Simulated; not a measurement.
# Li4O2: results and run times by method

Li4O2 has 6 atoms, and is taken here with a charge of −1 and with spin multiplicity 2. A run at the CCSD(T)/def2-TZVPD level (148 basis functions) took 90 s, on 4 threads of an Arm Neoverse V1, building on an earlier run. Every run below took under five minutes.

Neighbour distances: Li–O 1.65 to 1.78 Å, Li–Li 2.05 Å. Single points, computed with an electronic-structure code. Settings: unrestricted; no search from other starts. Each one ran with 4 threads of an Arm Neoverse V2.

| Method | Basis | Energy (hartree) | Correlation energy (hartree) | Wall time | Notes |
| --- | --- | --- | --- | --- | --- |
| PBE-D4 | def2-TZVPD (148 functions) | −180.53562 | – | 2.1 s | started from an earlier run |
| B97M-V | def2-TZVPD (148 functions) | −180.82067 | – | 8.5 s | started from an earlier run |
| r²SCAN-D4 | def2-TZVPD (148 functions) | −180.67871 | – | 4.7 s | started from an earlier run; also forces |
| HF | 6-31G (54 functions) | −179.61562 | – | 0.35 s |  |
| LC-ωPBE | def2-TZVPD (148 functions) | −180.61092 | – | 8.5 s | started from an earlier run |
| PBE0-D4 | def2-TZVPD (148 functions) | −180.52771 | – | 2.8 s | started from an earlier run |
| ωB97M-V | def2-TZVPD (148 functions) | −180.68707 | – | 9.5 s | started from an earlier run |
| B2PLYP | def2-TZVPD (148 functions) | −180.66232 | – | 4.7 s | 2 frozen orbitals; started from an earlier run |
| MP2 | def2-TZVPD (148 functions) | −180.41490 | −0.70215 | 1.5 s | 2 frozen orbitals; started from an earlier run |
| RPA@PBE | def2-TZVPD (148 functions) | −180.81387 | −1.14863 | 4.8 s | 2 frozen orbitals; started from an earlier run |

No ratio to PBE-D4/def2-TZVPD is drawn for the higher levels, because of different settings or a start from an earlier run. The highest filled level lies above zero in at least one run, where the extra charge is then held only by the finite basis.

Another geometry was used too. Neighbour distances: Li–O 1.62 to 1.78 Å, Li–Li 2.05 Å. Single points, run with an electronic-structure code. Settings: def2-TZVPD (148 functions); unrestricted; no search from other starts; started from an earlier run. Each run used 4 threads of an Arm Neoverse V1.

| Method | Energy (hartree) | Correlation energy (hartree) | Wall time | Notes |
| --- | --- | --- | --- | --- |
| PBE-D4 | −180.53512 | – | 1.6 s |  |
| CCSD(T) | −180.44203 | −0.72880 | 90 s | 2 frozen orbitals |

No cost ratio is given, since the runs differ in settings. The highest filled level lies above zero in at least one run, where the extra charge is then held only by the finite basis.

The CCSD(T)/def2-TZVPD run was launched with `dft run in.yaml --threads 4 --pin off --events-out ev --progress --plain --max-ram 3916MiB`.

Each time is the wall time of a single run on a host shared with other jobs, which makes it rough. The times of the program are those of a development build of December 2026. Results belong to these settings; their convergence is not shown here.
